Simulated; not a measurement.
Al2SiH2OCl: results and run times by method

Al2SiH2OCl (SMILES [SiH2][Al]1[O][Al]1[Cl]) has 7 atoms, and is taken here as neutral and with spin multiplicity 2. A run at the CCSD(T)/def2-SVP level (96 basis functions) needed 15 s, on 2 threads of an Intel Xeon Platinum 8259CL (Cascade Lake). Every run below took under a minute.

Neighbour distances include: Al–Cl 2.10 Å, Al–Si 2.40 Å, Al–Al 2.37 Å, Al–O 1.74 to 1.75 Å. Single points, computed with an electronic-structure code. Settings: unrestricted. Hardware for each run: 2 threads of an Intel Xeon Platinum 8259CL (Cascade Lake).

Method   Basis                       Energy (hartree)  Correlation energy (hartree)  Wall time  Notes
MP2      def2-TZVPP (227 functions)  −1309.12318       −0.66157                      25 s       21 frozen orbitals
CCSD(T)  def2-SVP (96 functions)     −1308.50024       −0.56823                      15 s       21 frozen orbitals

No ratio is drawn from the two times, since the runs differ in settings.

The CCSD(T)/def2-SVP run was launched with:
    dft run input.yaml --threads 2 --pin off --max-ram 4350MiB --events-out events.jsonl --progress --plain --runs-dir runs

Each time is the wall time of a single run on a shared host, where other jobs can slow it. The times of the program are those of a development build of December 2026. Unless noted, its times include a search for a lower state from other starts. Results belong to these settings; their convergence is not shown here.
